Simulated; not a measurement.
# How long does PBE0 take for Al7As7H20?

Al7As7H20 has 34 atoms, and is taken here with a charge of +1 and with spin multiplicity 2. A run at the PBE0-D4/def2-TZVP level (715 basis functions) needed 57 s, on one NVIDIA H100 GPU and 2 threads of an AMD EPYC 7R13 (Zen 3). Every run below took under a minute.

Neighbour distances: Al–As 2.46 to 2.57 Å, As–H 1.53 Å, Al–H 1.60 to 1.61 Å. Single points, computed with an electronic-structure code. Settings: def2-TZVP (715 functions); unrestricted; no search from other starts; density fitting. Hardware for each run: one NVIDIA H100 GPU and 2 threads of an AMD EPYC 7R13 (Zen 3).
- BLYP-D4 (started from an earlier run): 27 s; energy −17360.65853 hartree
- PBE-D4 (started from an earlier run): 24 s; energy −17356.98482 hartree
- PBE0-D4: 57 s; energy −17357.61904 hartree

No ratio to PBE-D4 is drawn for PBE0-D4, since the runs differ in settings. A busy host probably lengthened the runs of BLYP-D4 and PBE-D4.

The PBE0-D4 run was launched with `dft run in.yaml --threads 2 --pin off --events-out ev --progress --plain --max-ram 32768MiB --backend cuda --devices 0, --max-vram 18GiB`.

Times are wall-clock times, each measured once on a shared host, where other jobs can slow it. Other jobs may have used the GPU too. The program was a development build of December 2026, and later builds may differ in speed. The results hold for the settings shown, and need not be converged.
